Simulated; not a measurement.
# PdAu2: results and run times by method

PdAu2 has 3 atoms, and is taken here with a charge of −1 and with spin multiplicity 2. A run at the PBE0-D4/def2-TZVPD level (126 basis functions) finished in 10 s, on 4 threads of an Arm Neoverse N1. Every run below took under a minute.

Neighbour distances: Au–Au 2.69 Å, Pd–Au 2.62 Å. Single points, run with an electronic-structure code. Settings: def2-TZVPD (126 functions); unrestricted; core potential. Hardware for each run: 4 threads of an Arm Neoverse N1.
- PBE-D4 (no search from other starts; started from an earlier run): 4.0 s; energy −399.60046 hartree
- r²SCAN-D4 (no search from other starts; started from an earlier run): 11 s; energy −399.64476 hartree
- PBE0-D4: 10 s; energy −399.45846 hartree

No ratio to PBE-D4 is drawn for r²SCAN-D4 or PBE0-D4, because of different settings or a start from an earlier run. The highest filled level lies above zero in at least one run, where the extra charge is then held only by the finite basis.

The PBE0-D4 run was launched with `dft run in.yaml --threads 4 --pin off --events-out ev --progress --plain --max-ram 3916MiB`.

Times are wall-clock times, each measured once on a host shared with other jobs, which makes it rough. The program was a development build of December 2026, and later builds may differ in speed. Unless noted, its times include a search for a lower state from other starts. Results belong to these settings; their convergence is not shown here.
